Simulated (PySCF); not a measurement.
# CH3BrF2Ge at 5 levels of theory: results, times and hardware

CH3BrF2Ge (SMILES F[C](F)([GeH3])Br) has 8 atoms, and is taken here as neutral and with spin multiplicity 1. A run at the MP2/def2-SVPD level (169 basis functions) finished in 5.0 min in PySCF, on 1 thread of an Intel Xeon at 2.5 GHz (Skylake/Cascade Lake). Every run below took under ten minutes.

Neighbour distances: C–Br 1.97 Å, Ge–C 2.00 Å, C–F 1.34 to 1.35 Å, Ge–H 1.49 Å. Single points with forces, run with PySCF 2.14.0. Hardware for each run: 1 thread of an Intel Xeon at 2.5 GHz (Skylake/Cascade Lake).
- PBE (def2-SVP, 121 functions): 98 s; energy −4889.03298 hartree, HOMO–LUMO gap 5.49 eV, dipole 1.83 D
- HF (def2-SVP, 121 functions): 42 s; energy −4885.47004 hartree, HOMO–LUMO gap 14.44 eV, dipole 2.62 D
- B3LYP (6-31G*, 121 functions; Cartesian functions): 2.3 min; energy −4890.21164 hartree, HOMO–LUMO gap 7.12 eV, dipole 2.11 D
- PBE0 (def2-SVP, 121 functions): 97 s; energy −4889.17837 hartree, HOMO–LUMO gap 7.78 eV, dipole 2.11 D
- MP2 (def2-SVP, 121 functions; 21 frozen orbitals): 97 s; energy −4886.43897 hartree, correlation energy −0.96893 hartree
- MP2 (def2-SVPD, 169 functions; 21 frozen orbitals): 5.0 min; energy −4886.49976 hartree, correlation energy −1.00900 hartree

At the same numerical settings on the same kind of machine, PBE0/def2-SVP took about as long as PBE/def2-SVP, and MP2/def2-SVP about as long. No ratio to PBE/def2-SVP is drawn for B3LYP/6-31G* or MP2/def2-SVPD, since the runs differ in settings.

The MP2/def2-SVPD run was launched with `OMP_NUM_THREADS=1 python job.py`.

Each time is the wall time of a single run on a shared host, where other jobs can slow it. The results hold for the settings shown, and need not be converged.
